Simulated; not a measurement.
# C2O2Se at 2 levels of theory: results, times and hardware

C2O2Se (SMILES O=c1[se]c1=O) has 5 atoms, and is taken here as neutral and with spin multiplicity 3, which need not be its ground state. A run at the PBE0/def2-TZVPD level (211 basis functions) needed 96 s, on 1 thread of an AMD EPYC (Zen 3).

Neighbour distances: C–Se 1.98 Å, C–O 1.19 Å, C–C 1.43 Å. Single point, run with an electronic-structure code. Settings: def2-TZVPD (211 functions); unrestricted. PBE0 took 96 s on 1 thread of an AMD EPYC (Zen 3). Result: energy −2627.64896 hartree.

Another geometry was used too. Neighbour distances: C–Se 1.97 Å, C–O 1.18 Å, C–C 1.39 Å. Single point, run with an electronic-structure code. Settings: def2-SVP (88 functions); unrestricted; no search from other starts. r²SCAN-D4 took 11 s on 1 thread of an AMD EPYC (Zen 3). Result: energy −2627.50266 hartree.

The PBE0/def2-TZVPD run was launched with `dft run input.yaml --threads 1 --pin off --max-ram 2610MiB --events-out events.jsonl --progress --plain --runs-dir runs`.

Each time is the wall time of a single run on a host shared with other jobs, which makes it rough. The program was a development build of December 2026, and later builds may differ in speed. Unless noted, its times include a search for a lower state from other starts. Results belong to these settings; their convergence is not shown here.
